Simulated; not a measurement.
# How long does CCSD(T) take for CH2Mg?

CH2Mg has 4 atoms, and is taken here with a charge of +1 and with spin multiplicity 2. A run at the CCSD(T)/def2-QZVPP level (180 basis functions) took 15 s, on 4 threads of an Arm Neoverse V1. Every run below took under a minute.

Neighbour distances: Mg–C 2.01 Å, Mg–H 1.70 Å, C–H 1.09 Å. Single points, computed with an electronic-structure code.

| Method | Basis | Energy (hartree) | Correlation energy (hartree) | Wall time | Hardware | Notes |
| --- | --- | --- | --- | --- | --- | --- |
| PBE | 6-31G (26 functions) | −238.68923 | – | 15 s | 1 thread, Intel Xeon at 2.5 GHz | unrestricted |
| B97M-V | 6-31G (26 functions) | −238.83671 | – | 45 s | 1 thread, Intel Xeon at 2.5 GHz | unrestricted |
| r²SCAN | 6-31G (26 functions) | −238.81892 | – | 24 s | 1 thread, Intel Xeon at 2.5 GHz | unrestricted; also forces |
| HF | 6-31G (26 functions) | −238.19616 | – | 1.3 s | 1 thread, Intel Xeon at 2.5 GHz | unrestricted |
| B3LYP | 6-31G (26 functions) | −238.89809 | – | 16 s | 1 thread, Intel Xeon at 2.5 GHz | unrestricted |
| BHLYP | 6-31G (26 functions) | −238.85971 | – | 3.7 s | 1 thread, Intel Xeon at 2.5 GHz | unrestricted |
| ωB97M-V | 6-31G (26 functions) | −238.83942 | – | 17 s | 1 thread, Intel Xeon at 2.5 GHz | unrestricted; also forces |
| B2PLYP | 6-31G (26 functions) | −238.69989 | – | 6.0 s | 1 thread, Intel Xeon at 2.5 GHz | 6 frozen orbitals; unrestricted |
| RPA@PBE | 6-31G (26 functions) | −238.35701 | −0.20395 | 18 s | 1 thread, Intel Xeon at 2.5 GHz | 6 frozen orbitals; unrestricted |
| MRCISD+Q(3,6) | 6-31G (26 functions) | −238.27897 | – | 6.5 s | 1 thread, Intel Xeon at 2.5 GHz | frozen core; restricted open-shell |
| CCSD(T) | 6-31G (26 functions) | −238.27835 | −0.08219 | 4.6 s | 1 thread, Intel Xeon at 2.5 GHz | 6 frozen orbitals; unrestricted; also forces |
| CCSD(T) | def2-QZVPP (180 functions) | −238.41814 | −0.16833 | 15 s | 4 threads, Arm Neoverse V1 | 6 frozen orbitals; unrestricted |
| CCSDT | 6-31G (26 functions) | −238.28167 | −0.08707 | 9.5 s | 1 thread, Intel Xeon at 2.5 GHz | 2 frozen orbitals; restricted open-shell |
| CCSDT(Q) | 6-31G (26 functions) | −238.27873 | −0.08256 | 8.0 s | 1 thread, Intel Xeon at 2.5 GHz | 6 frozen orbitals; unrestricted |
| CCSDTQ | 6-31G (26 functions) | −238.27874 | −0.08258 | 53 s | 1 thread, Intel Xeon at 2.5 GHz | 6 frozen orbitals; unrestricted |
| full CI | 6-31G (26 functions) | −238.27873 | – | 36 s | 1 thread, Intel Xeon at 2.5 GHz | 6 frozen orbitals; restricted open-shell |

No ratio to PBE/6-31G is drawn for the higher levels, because of different hardware or settings or searches for a lower state. ⟨S²⟩ of the unrestricted determinant reaches 1.06, against 0.75 for a pure spin state. CCSDTQ/6-31G lies 0.39 millihartree below CCSD(T)/6-31G.

The CCSD(T)/def2-QZVPP run was launched with `dft run in.yaml --threads 4 --pin off --events-out ev --progress --plain --max-ram 9574MiB`.

Times are wall-clock times, each measured once on a shared host, where other jobs can slow it. The times of the program are those of a development build of December 2026. Unless noted, its times include a search for a lower state from other starts. Results belong to these settings; their convergence is not shown here.
